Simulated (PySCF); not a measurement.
# The cost of calculations on C6H8O

C6H8O (SMILES O=C1C=CCCC1) has 15 atoms, and is taken here as neutral and with spin multiplicity 1. An NMR calculation at the PBE0/pcSseg-1 level (159 basis functions) needed 30 s in PySCF, on 1 thread of an AMD EPYC. Every run below took under a minute.

Neighbour distances: C–O 1.21 Å, C–C 1.34 to 1.52 Å, C–H 1.09 to 1.11 Å. TDDFT calculation with polarisability, run with PySCF 2.14.0 (with in-house routines). Settings: def2-SVPD (207 functions); density fitting; continuum solvent, dimethylsulfoxide. CAM-B3LYP (6 singlets) took 59 s on 1 thread of an AMD EPYC. Result: lowest singlet excitation 4.10 eV, HOMO–LUMO gap 8.44 eV.

The geometry is the same as above. NMR calculation, run with PySCF 2.14.0 (with in-house routines). Settings: pcSseg-1 (159 functions); density fitting; continuum solvent, tetrahydrofuran. PBE0 took 30 s on 1 thread of an AMD EPYC. Result: mean C shielding 84.7 ppm, mean H shielding 27.91 ppm, HOMO–LUMO gap 5.78 eV.

Times are wall-clock times, each measured once on a host shared with other jobs, which makes it rough. Results belong to these settings; their convergence is not shown here.
